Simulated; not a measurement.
# Timings for AsNH: PBE, CCSD(T) and more

AsNH has 3 atoms, and is taken here as neutral and with spin multiplicity 2. A run at the CCSD(T)/def2-QZVPP level (176 basis functions) took 35 min, on 1 thread of an Arm Neoverse V1.

Neighbour distances: As–N 1.93 Å, N–H 1.03 Å. Single points, computed with an electronic-structure code. Settings: def2-QZVPP (176 functions). Each one ran with 1 thread of an Arm Neoverse V1.

| Method | Energy (hartree) | Correlation energy (hartree) | Wall time | Notes |
| --- | --- | --- | --- | --- |
| BLYP | −2291.27784 | – | 11 s | unrestricted |
| PBE | −2290.83214 | – | 11 s | unrestricted |
| B97M-V | −2290.78995 | – | 49 s | unrestricted |
| r²SCAN | −2291.18048 | – | 35 s | unrestricted |
| HF | −2289.25464 | – | 35 s | unrestricted |
| B3LYP | −2291.26527 | – | 12 s | unrestricted |
| PBE0 | −2290.88058 | – | 24 s | unrestricted |
| ωB97M-V | −2291.06982 | – | 38 s | unrestricted |
| B2PLYP | −2290.76659 | – | 49 s | 15 frozen orbitals; unrestricted |
| CCSD(T) | −2289.60202 | −0.40138 | 35 min | 15 frozen orbitals; restricted open-shell |

No ratio to PBE is drawn for the higher levels, because of different settings or searches for a lower state. ⟨S²⟩ of the unrestricted determinant reaches 1.61, against 0.75 for a pure spin state.

The CCSD(T) run was launched with `dft run in.yaml --threads 1 --pin off --events-out ev --progress --plain --max-ram 2393MiB`.

Times are wall-clock times, each measured once on a host shared with other jobs, which makes it rough. The program was a development build of December 2026, and later builds may differ in speed. Unless noted, its times include a search for a lower state from other starts. Results belong to these settings; their convergence is not shown here.
